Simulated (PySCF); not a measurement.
# C5H9NO: results and run times by method

C5H9NO (SMILES C=C(CC)C(N)=O) has 16 atoms, and is taken here as neutral and with spin multiplicity 1. A TDDFT calculation at the PBE0/def2-SVPD level (215 basis functions) took 31 s in PySCF, on 1 thread of an Arm Neoverse V2. Every run below took under a minute.

Neighbour distances include: C–O 1.21 Å, C–N 1.36 Å, C–C 1.33 to 1.53 Å, N–H 1.00 to 1.01 Å. TDDFT calculations with polarisability, run with PySCF 2.14.0 (with in-house routines). Settings: def2-SVPD (215 functions); density fitting. Each run used 1 thread of an Arm Neoverse V2.

| Method | Lowest singlet excitation (eV) | HOMO–LUMO gap (eV) | Wall time | Notes |
| --- | --- | --- | --- | --- |
| revPBE | 4.41 | 4.26 | 24 s | 3 singlets and 5 triplets; continuum solvent, acetone |
| PBE0 | 4.85 | 6.55 | 31 s | 6 singlets and 2 triplets; also fields on a grid |

No cost ratio is given, since the runs differ in settings.

Each time is the wall time of a single run on a shared host, where other jobs can slow it. Results belong to these settings; their convergence is not shown here.
